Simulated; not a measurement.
# The cost of calculations on C2H4N2Te

C2H4N2Te (SMILES N=C1NC[Te]1) has 9 atoms, and is taken here as neutral and with spin multiplicity 1. A run at the CCSD(T)/def2-TZVPP level (230 basis functions) finished in 99 s, on 4 threads of a virtual AMD Turin. Every run below took under five minutes.

Neighbour distances: C–Te 2.16 to 2.18 Å, C–N 1.25 to 1.44 Å, N–H 1.01 Å, C–H 1.09 Å. Single points, run with an electronic-structure code. Settings: core potential. Each one ran with 4 threads of a virtual AMD Turin.

| Method | Basis | Energy (hartree) | Correlation energy (hartree) | HOMO–LUMO gap (eV) | Dipole (D) | Wall time | Notes |
| --- | --- | --- | --- | --- | --- | --- | --- |
| BLYP-D4 | def2-TZVPP (230 functions) | −456.09631 | – | 2.51 | – | 1.8 s |  |
| revPBE-D4 | def2-TZVPP (230 functions) | −456.21343 | – | 2.60 | – | 1.5 s |  |
| B97M-V | def2-TZVPP (230 functions) | −456.16013 | – | 2.97 | – | 5.0 s |  |
| r²SCAN-D4 | def2-TZVPP (230 functions) | −456.19132 | – | 2.92 | 2.04 | 3.1 s | also forces |
| CAM-B3LYP-D4 | def2-TZVPP (230 functions) | −456.09592 | – | 6.64 | – | 2.7 s |  |
| HSE06-D4 | def2-TZVPP (230 functions) | −455.97764 | – | 3.65 | – | 2.4 s |  |
| PBE0-D4 | def2-TZVPP (230 functions) | −455.98924 | – | 4.41 | – | 2.4 s |  |
| PBE-QIDH | def2-TZVPP (230 functions) | −455.78505 | – | – | – | 3.8 s | 8 frozen orbitals |
| MP2 | def2-QZVPP (430 functions) | −455.40659 | −1.40685 | – | – | 16 s | 8 frozen orbitals |
| RPA@PBE | def2-TZVPP (230 functions) | −455.66554 | −1.73624 | – | – | 6.5 s | 8 frozen orbitals |
| CCSD(T) | def2-TZVPP (230 functions) | −455.22365 | −1.23442 | – | – | 99 s | 8 frozen orbitals |

With matching settings and hardware, PBE-QIDH/def2-TZVPP took about 2.2 times as long as BLYP-D4/def2-TZVPP, RPA@PBE/def2-TZVPP about 3.7 times and CCSD(T)/def2-TZVPP about 56 times. No ratio to BLYP-D4/def2-TZVPP is drawn for r²SCAN-D4/def2-TZVPP or MP2/def2-QZVPP, since the runs differ in settings.

Times are wall-clock times, each measured once on a host shared with other jobs, which makes it rough. The times of the program are those of a development build of December 2026. Unless noted, its times include a search for a lower state from other starts. Results belong to these settings; their convergence is not shown here.
